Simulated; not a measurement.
# Timings for B2N2H4Cl2F2: r²SCAN and PBE0

B2N2H4Cl2F2 (SMILES F[B-]1(Cl)[NH2+][B-](F)(Cl)[NH2+]1) has 12 atoms, and is taken here as neutral and with spin multiplicity 3, which need not be its ground state. A run at the PBE0/def2-SVPD level (212 basis functions) finished in 2.1 min, on 2 threads of an Intel Xeon Platinum 8375C (Ice Lake).

Neighbour distances: B–Cl 1.82 Å, B–F 1.36 Å, B–N 1.59 Å, N–H 1.02 Å. Single point, run with an electronic-structure code. Settings: def2-SVPD (212 functions); unrestricted. PBE0 took 2.1 min on 2 threads of an Intel Xeon Platinum 8375C (Ice Lake). Result: energy −1280.55164 hartree.

Another geometry was used too. Neighbour distances: B–Cl 1.83 Å, B–F 1.36 Å, B–N 1.60 Å, N–H 1.02 Å. Single point, run with an electronic-structure code. Settings: def2-SVP (140 functions); unrestricted; no search from other starts. r²SCAN-D4 took 6.9 s on 2 threads of an Intel Xeon Platinum 8375C (Ice Lake). Result: energy −1280.95820 hartree.

The PBE0/def2-SVPD run was launched with `dft run input.yaml --threads 2 --pin off --max-ram 6090MiB --events-out events.jsonl --progress --plain --runs-dir runs`.

Times are wall-clock times, each measured once on a shared host, where other jobs can slow it. The program was a development build of December 2026, and later builds may differ in speed. Unless noted, its times include a search for a lower state from other starts. Results belong to these settings; their convergence is not shown here.
